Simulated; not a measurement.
# How long does CCSD(T) take for LiGeH2O?

LiGeH2O has 5 atoms, and is taken here as neutral and with spin multiplicity 2. A run at the CCSD(T)/def2-TZVPP level (126 basis functions) needed 92 s, on 2 threads of an Arm Neoverse V1. Every run below took under five minutes.

Neighbour distances: Li–Ge 2.59 Å, O–H 0.96 Å. No bond of normal length joins LiGe and H2O, which come within 2.36 Å. Single points, run with an electronic-structure code. Settings: def2-TZVPP (126 functions); unrestricted. Each one ran with 2 threads of an Arm Neoverse V1.
- PBE-D4: 8.0 s; energy −2160.51055 hartree
- r²SCAN-D4: 37 s; energy −2160.86933 hartree
- B3LYP-D4: 6.5 s; energy −2160.98683 hartree
- PBE0-D4: 10 s; energy −2160.56348 hartree
- ωB97M-V: 24 s; energy −2160.77467 hartree
- CCSD(T) (10 frozen orbitals): 92 s; energy −2159.37498 hartree, correlation energy −0.54527 hartree

No ratio to PBE-D4 is drawn for the higher levels, because of different settings or searches for a lower state. ⟨S²⟩ of the unrestricted determinant reaches 1.24, against 0.75 for a pure spin state. The T1 diagnostic reaches 0.060, so coupled cluster is less dependable here than usual.

The CCSD(T) run was launched with `dft run in.yaml --threads 2 --pin off --events-out ev --progress --plain --max-ram 4352MiB`.

Times are wall-clock times, each measured once on a host shared with other jobs, which makes it rough. The program was a development build of December 2026, and later builds may differ in speed. Unless noted, its times include a search for a lower state from other starts. The results hold for the settings shown, and need not be converged.
